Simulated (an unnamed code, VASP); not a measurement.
The cost of calculations on NiSi

The system is a crystal of composition NiSi. A run at the HSE06 level (8 atoms, 4×6×4 k mesh) needed 37 s in the unnamed code, on 8 threads of an Intel Xeon Platinum 8488C (Sapphire Rapids).

Cell: 8 atoms, space group Pnma, edges of 5.088, 3.358 and 5.526 Å, angles of 90°, 11.80 Å³ per atom. Single points with forces and stress, run with the unnamed code. Settings: no spin polarisation.

Method  Basis                         k mesh    Gap (eV)  Pressure (GPa)  Largest force (eV/Å)  Wall time  Hardware
PBEsol  PAW (an earlier set), 420 eV  10×16×10  none      0.0             0.017                 26 s       4 threads, Intel Xeon Platinum 8259CL (Cascade Lake)
r²SCAN  PAW (an earlier set), 500 eV  8×10×6    none      1.4             0.102                 23 s       4 threads, Intel Xeon Platinum 8259CL (Cascade Lake)
HSE06   PAW (an earlier set), 420 eV  4×6×4     none      −0.2            0.076                 37 s       8 threads, Intel Xeon Platinum 8488C (Sapphire Rapids)

No ratio to PBEsol is drawn for r²SCAN or HSE06, since the runs differ in hardware or settings.

Starting cell: 8 atoms, space group Pnma, edges of 5.173, 3.338 and 5.605 Å, angles of 90°, 12.10 Å³ per atom. Relaxations of cell and atoms, computed with VASP 6.6.1. Settings: plane waves to 600 eV with PAW (Ni, Si); an 8×12×8 k mesh; no spin polarisation. Each run used 4 MPI ranks on an Intel Xeon Platinum 8488C (Sapphire Rapids).

Method  Relaxed volume (Å³/atom)  Gap (eV)
PBE     12.21                     none
r²SCAN  11.89                     none

The cell relaxes to 11.89 Å³ per atom with r²SCAN, against 12.21 with PBE.

The HSE06 run was launched with:
    dft run input.yaml --threads 8 --pin off --max-ram 22528MiB --backend cpu --events-out ev --progress --plain --runs-dir out

Each time is the wall time of a single run on a shared host, where other jobs can slow it. The times of the unnamed code are those of a development build of December 2026. The results hold for the settings shown, and need not be converged.
